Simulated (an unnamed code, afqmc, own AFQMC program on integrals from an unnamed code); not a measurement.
# What PBE and CCSD(T) cost for CH8HfNOSi

CH8HfNOSi has 13 atoms, and is taken here as neutral and with spin multiplicity 4, which need not be its ground state. A run at the CCSD(T)/def2-TZVPP level (303 basis functions) took 42 s in the unnamed code, on one NVIDIA H100 GPU and 1 thread of an AMD EPYC 7R13 (Zen 3).

Neighbour distances include: Hf–O 1.97 Å, Hf–N 2.04 Å, Hf–C 2.97 Å, Si–O 1.65 Å. Single points, run with the unnamed code. Settings: unrestricted; core potential. Each one ran with one NVIDIA H100 GPU and 1 thread of an AMD EPYC 7R13 (Zen 3).

| Method | Basis | Energy (hartree) | Correlation energy (hartree) | Wall time | Notes |
| --- | --- | --- | --- | --- | --- |
| PBE | def2-TZVP (218 functions) | −510.11936 | – | 6.5 s |  |
| r²SCAN | def2-TZVP (218 functions) | −510.37514 | – | 6.5 s |  |
| B3LYP | def2-TZVP (218 functions) | −510.51648 | – | 4.0 s |  |
| PBE0 | def2-TZVP (218 functions) | −510.12930 | – | 3.2 s |  |
| ωB97M-V | def2-TZVP (218 functions) | −510.27551 | – | 14 s |  |
| B2PLYP | def2-TZVP (218 functions) | −510.03307 | – | 7.5 s | 12 frozen orbitals |
| MP2 | def2-QZVPP (562 functions) | −509.27009 | −0.87773 | 17 s | 12 frozen orbitals |
| CCSD(T) | def2-TZVPP (303 functions) | −509.27439 | −0.90118 | 42 s | 12 frozen orbitals |

No ratio to PBE/def2-TZVP is drawn for the higher levels, because of different settings or searches for a lower state.

The geometry is the same as above. Single point, computed with afqmc (an in-house AFQMC program). Settings: def2-SVP (132 functions); unrestricted; 31 correlated electrons; integrals made beforehand. AFQMC/CISD (phaseless, with the CISD trial state; statistical error 0.62 millihartree) result: energy −508.76920 hartree.

The CCSD(T)/def2-TZVPP run was launched with `dft run in.yaml --threads 1 --pin off --events-out ev --progress --plain --max-ram 15360MiB --backend cuda --devices 0, --max-vram 18GiB`.

Times are wall-clock times, each measured once on a shared host, where other jobs can slow it. Other jobs may have used the GPU too. The unnamed code was a development build of December 2026, and later builds may differ in speed. Unless noted, its times include a search for a lower state from other starts. The results hold for the settings shown, and need not be converged.
